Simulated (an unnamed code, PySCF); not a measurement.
# C6H5OP at 5 levels of theory: results, times and hardware

C6H5OP (SMILES O=Cc1ccccp1) has 13 atoms, and is taken here as neutral and with spin multiplicity 1. A run at the CCSD(T)/def2-SVP level (141 basis functions) took 9.6 s in the unnamed code, on 4 threads of an Intel Xeon 6975P-C (Granite Rapids).

Neighbour distances: C–P 1.74 to 1.75 Å, C–O 1.21 Å, C–C 1.38 to 1.46 Å, C–H 1.08 to 1.11 Å. NMR calculations, run with PySCF 2.14.0 (with in-house routines). Settings: density fitting. Each run used 1 thread of an Arm Neoverse N1.

| Method | Basis | Mean C shielding (ppm) | Mean H shielding (ppm) | HOMO–LUMO gap (eV) | Notes |
| --- | --- | --- | --- | --- | --- |
| B97-D | def2-SVP (141 functions) | 48.1 | 23.25 | 2.75 | also field gradients and a triplet excitation |
| PBE0 | pcSseg-1 (168 functions) | 26.3 | 22.41 | 5.13 | continuum solvent, dimethylsulfoxide |

Another geometry was used too. Neighbour distances: C–P 1.75 to 1.76 Å, C–O 1.22 Å, C–C 1.40 to 1.49 Å, C–H 1.10 to 1.13 Å. Single points, run with the unnamed code. Hardware for each run: 4 threads of an Intel Xeon 6975P-C (Granite Rapids).

| Method | Basis | Energy (hartree) | Correlation energy (hartree) | Wall time | Notes |
| --- | --- | --- | --- | --- | --- |
| MP2 | def2-TZVPP (329 functions) | −647.13059 | −1.31432 | 6.9 s | 12 frozen orbitals |
| CCSD(T) | def2-SVP (141 functions) | −646.52130 | −1.16441 | 9.6 s | 12 frozen orbitals |

No ratio is drawn from the two times, since the runs differ in settings.

Neighbour distances: C–P 1.74 to 1.75 Å, C–O 1.21 Å, C–C 1.38 to 1.46 Å, C–H 1.08 to 1.11 Å. Single point, run with the unnamed code. Settings: def2-SVP (141 functions); no search from other starts. r²SCAN-D4 took 0.98 s on 4 threads of an Intel Xeon 6975P-C (Granite Rapids). Result: energy −647.67584 hartree.

The CCSD(T)/def2-SVP run was launched with `dft run input.yaml --threads 4 --pin off --max-ram 7830MiB --events-out events.jsonl --progress --plain --runs-dir runs`.

Times are wall-clock times, each measured once on a host shared with other jobs, which makes it rough. The times of the unnamed code are those of a development build of December 2026. Unless noted, its times include a search for a lower state from other starts. The results hold for the settings shown, and need not be converged.
